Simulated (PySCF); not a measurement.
# The cost of calculations on OsO3Cl

OsO3Cl has 5 atoms, and is taken here with a charge of +1 and with spin multiplicity 1. A run at the CAM-B3LYP level (92 basis functions) took 4.0 s in PySCF, on 2 threads of an Arm Neoverse V2, building on an earlier run. Every run below took under ten seconds.

Neighbour distances: Os–Cl 2.20 Å, Os–O 1.68 Å. Single points with forces, computed with PySCF 2.14.0. Settings: Os def2-SVP with ECP60, O def2-SVP, Cl def2-SVP (92 functions); density fitting; started from an earlier run. Hardware for each run: 2 threads of an Arm Neoverse V2.
- revPBE: 3.4 s; energy −775.90023 hartree, HOMO–LUMO gap 3.49 eV
- HF: 1.7 s; energy −773.06980 hartree, HOMO–LUMO gap 11.40 eV
- CAM-B3LYP: 4.0 s; energy −775.75185 hartree, HOMO–LUMO gap 7.65 eV
- TPSSh: 4.1 s; energy −775.91816 hartree, HOMO–LUMO gap 4.32 eV

No ratio to revPBE is drawn for CAM-B3LYP or TPSSh, because of a start from an earlier run.

The CAM-B3LYP run was launched with `OMP_NUM_THREADS=2 python run.py`.

Times are wall-clock times, each measured once on a host shared with other jobs, which makes it rough. The results hold for the settings shown, and need not be converged.
